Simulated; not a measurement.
# The cost of calculations on Tl2Br

Tl2Br has 3 atoms, and is taken here with a charge of +1 and with spin multiplicity 3, which need not be its ground state. A run at the PBE0-D4/def2-TZVP level (148 basis functions) finished in 21 s, on 4 threads of an Intel Xeon at 2.5 GHz. Every run below took under a minute.

Neighbour distances: Tl–Tl 3.48 Å, Tl–Br 2.92 Å. Single points, run with an electronic-structure code. Settings: def2-TZVP (148 functions); unrestricted; no search from other starts; core potential. Hardware for each run: 4 threads of an Intel Xeon at 2.5 GHz.

| Method | Energy (hartree) | Wall time | Notes |
| --- | --- | --- | --- |
| PBE-D4 | −2918.65567 | 7.0 s | started from an earlier run |
| r²SCAN-D4 | −2919.10575 | 22 s | started from an earlier run |
| PBE0-D4 | −2918.66448 | 21 s |  |

No ratio to PBE-D4 is drawn for r²SCAN-D4 or PBE0-D4, because of different settings or a start from an earlier run.

The PBE0-D4 run was launched with `dft run in.yaml --threads 4 --pin off --events-out ev --progress --plain --max-ram 3916MiB`.

Times are wall-clock times, each measured once on a shared host, where other jobs can slow it. The program was a development build of December 2026, and later builds may differ in speed. Results belong to these settings; their convergence is not shown here.
